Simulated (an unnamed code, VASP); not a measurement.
Timings for C: PBE, B3LYP and more

The system is a crystal of composition C. A run at the B3LYP level (1 atom, 3×3×10 k mesh) finished in 3.1 s in the unnamed code, on 2 threads of an Arm Neoverse V1.

Cell: 1 atom, space group P4/mmm, edges of 4.255, 4.255 and 1.282 Å, angles of 90°, 23.22 Å³ per atom. Single points with forces and stress, run with the unnamed code. Settings: no spin polarisation.

Method   Basis        k mesh  Gap (eV)  Pressure (GPa)  Wall time  Hardware                                            Notes
PBE      PAW, 420 eV  4×4×11  none      0.6             0.75 s     2 threads, Arm Neoverse V1                          also bands on a path
r²SCAN   PAW, 500 eV  4×4×11  none      −1.3            1.6 s      2 threads, Arm Neoverse V1                          also bands on a path and fields on a grid
HF       PAW, 420 eV  3×3×10  –         −5.9            50 s       1 × NVIDIA H100 + 2 threads, AMD EPYC 7R13 (Zen 3)  also fields on a grid
B3LYP    PAW, 420 eV  3×3×10  –         −2.8            3.1 s      2 threads, Arm Neoverse V1
PBE0     PAW, 420 eV  3×3×10  –         −2.9            7.1 s      1 × NVIDIA H100 + 2 threads, AMD EPYC 7R13 (Zen 3)
PBE0     PAW, 420 eV  4×4×11  none      −1.6            5.6 s      2 threads, Arm Neoverse V1
PBEsol0  PAW, 420 eV  3×3×10  –         −3.2            11 s       1 × NVIDIA H100 + 2 threads, AMD EPYC 7R13 (Zen 3)

No ratio to PBE is drawn for the higher levels, since the runs differ in hardware or settings.

The starting cell is the same as above. Relaxations of cell and atoms, run with VASP 6.6.1. Settings: plane waves to 600 eV with PAW (C); no spin polarisation. Hardware for each run: 1 MPI rank on an Intel Xeon Platinum 8259CL (Cascade Lake).

Method  k mesh  Relaxed volume (Å³/atom)  Gap (eV)
PBE     6×6×20  15.44                     none
HF      3×3×10  22.78                     none
PBE0    3×3×10  20.43                     none

The B3LYP run was launched with:
    dft run input.yaml --threads 2 --pin off --max-ram 5632MiB --backend cpu --events-out ev --progress --plain --runs-dir out

Times are wall-clock times, each measured once on a host shared with other jobs, which makes it rough. Other jobs may have used the GPU too. The unnamed code was a development build of December 2026, and later builds may differ in speed. The 3×3×10 mesh is coarse, and a denser one would cost more. Results belong to these settings; their convergence is not shown here.
